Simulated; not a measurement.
C7H17B at 8 levels of theory: results, times and hardware

C7H17B has 25 atoms, and is taken here as neutral and with spin multiplicity 1. A run at the RPA@PBE/def2-TZVP level (350 basis functions) needed 17 s, on 4 threads of an Arm Neoverse V1, building on an earlier run.

Neighbour distances: C–C 1.53 to 1.55 Å, B–C 1.58 Å, C–H 1.11 to 1.12 Å. Single points, run with an electronic-structure code. Settings: def2-TZVP (350 functions); no search from other starts; started from an earlier run. Hardware for each run: 4 threads of an Arm Neoverse V1.

Method     Energy (hartree)  Correlation energy (hartree)  HOMO–LUMO gap (eV)  Dipole (D)  Wall time  Notes
PBE-D4     −301.51406        –                             5.20                0.17        7.0 s      also forces
r²SCAN-D4  −301.75200        –                             5.82                –           9.5 s
HF         −299.76849        –                             14.31               –           5.5 s
PBE0-D4    −301.57673        –                             7.53                –           9.0 s
ωB97M-V    −301.75664        –                             11.72               –           23 s
ωB97X-V    −301.86781        –                             12.11               –           21 s
MP2        −301.06300        −1.29451                      –                   –           11 s       8 frozen orbitals
RPA@PBE    −301.89766        −2.20180                      –                   –           17 s       8 frozen orbitals

No ratio to PBE-D4 is drawn for the higher levels, since the runs differ in settings.

The RPA@PBE run was launched with:
    dft run in.yaml --threads 4 --pin off --events-out ev --progress --plain --max-ram 4787MiB

Each time is the wall time of a single run on a shared host, where other jobs can slow it. The program was a development build of December 2026, and later builds may differ in speed. Results belong to these settings; their convergence is not shown here.
